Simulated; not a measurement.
# Timings for Hf7HO16: PBE, HSE06 and more

The system is a supercell of composition Hf7HO16 with a charge of −1 per cell. A run at the HSE06 level (24 atoms, 1×1×1 shifted k mesh) took 93 s, on 8 threads of an Arm Neoverse V2, building on an earlier run.

Cell: 24 atoms, edges of 7.471, 6.784 and 7.336 Å, angles of 63.8°, 65.7° and 61.7°, 11.83 Å³ per atom. Single points with forces, computed with an electronic-structure code. Settings: a 1×1×1 shifted k mesh; spin-polarised; total moment held. Each run used 8 threads of an Arm Neoverse V2.

| Method | Basis | Gap (eV) | Largest force (eV/Å) | Net moment (μB) | Wall time | Notes |
| --- | --- | --- | --- | --- | --- | --- |
| PBE | PAW (an earlier set), 550 eV | 0.30 | 0.014 | 2.00 | 7.7 s |  |
| r²SCAN | PAW (an earlier set), 500 eV | 0.40 | 0.692 | 2.00 | 14 s |  |
| HSE06 | PAW (an earlier set), 420 eV | 1.30 | 2.095 | 2.00 | 93 s | started from an earlier run; also populations, field gradients and analysis of states |

No ratio to PBE is drawn for r²SCAN or HSE06, since the runs differ in settings. At one k point in this cell, the results of HSE06 may be off.

The HSE06 run was launched with `dft run input.yaml --threads 8 --pin off --max-ram 18841MiB --backend cpu --events-out ev --progress --plain --runs-dir out`.

Times are wall-clock times, each measured once on a host shared with other jobs, which makes it rough. The program was a development build of December 2026, and later builds may differ in speed. With spin, its times can include a search for a lower state. Gaps lie between the cell's highest filled and lowest empty level on the k mesh. The 1×1×1 mesh is coarse, and a denser one would cost more. The results hold for the settings shown, and need not be converged.
